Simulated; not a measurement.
# CH8BFSi2 at 8 levels of theory: results, times and hardware

CH8BFSi2 (SMILES B[Si](C)(F)[SiH3]) has 13 atoms, and is taken here as neutral and with spin multiplicity 1. A run at the CCSD(T)/def2-TZVPP level (289 basis functions) needed 3.9 min, on 4 threads of an Arm Neoverse V2.

Neighbour distances include: Si–Si 2.36 Å, Si–F 1.62 Å, Si–C 1.87 Å, B–Si 1.99 Å. Single points, computed with an electronic-structure code. Each one ran with 4 threads of an Arm Neoverse V2.

| Method | Basis | Energy (hartree) | Correlation energy (hartree) | HOMO–LUMO gap (eV) | Dipole (D) | Wall time | Notes |
| --- | --- | --- | --- | --- | --- | --- | --- |
| PBE-D4 | def2-TZVPP (289 functions) | −746.21444 | – | 2.94 | 1.57 | 2.9 s | also forces |
| r²SCAN-D4 | def2-TZVPP (289 functions) | −746.57684 | – | 3.47 | 1.59 | 5.5 s | also forces |
| PBE0-D4 | def2-TZVPP (289 functions) | −746.29145 | – | 5.00 | – | 3.5 s |  |
| ωB97M-V | def2-TZVPP (289 functions) | −746.59260 | – | 8.91 | 1.60 | 14 s | also forces |
| ωB97X-V | def2-TZVPP (289 functions) | −746.57467 | – | 9.38 | – | 9.5 s |  |
| B2PLYP | def2-TZVPP (289 functions) | −746.34838 | – | – | – | 7.0 s | 13 frozen orbitals |
| MP2 | def2-QZVPP (551 functions) | −745.50186 | −0.83322 | – | – | 28 s | 13 frozen orbitals |
| CCSD(T) | def2-TZVPP (289 functions) | −745.50838 | −0.86567 | – | – | 3.9 min | 13 frozen orbitals |

At the same numerical settings on the same kind of machine, r²SCAN-D4/def2-TZVPP took about 1.9 times as long as PBE-D4/def2-TZVPP, and ωB97M-V/def2-TZVPP about 4.8 times. No ratio to PBE-D4/def2-TZVPP is drawn for the other higher levels, since the runs differ in settings.

The CCSD(T)/def2-TZVPP run was launched with `dft run in.yaml --threads 4 --pin off --events-out ev --progress --plain --max-ram 10444MiB`.

Times are wall-clock times, each measured once on a host shared with other jobs, which makes it rough. The times of the program are those of a development build of December 2026. Unless noted, its times include a search for a lower state from other starts. The results hold for the settings shown, and need not be converged.
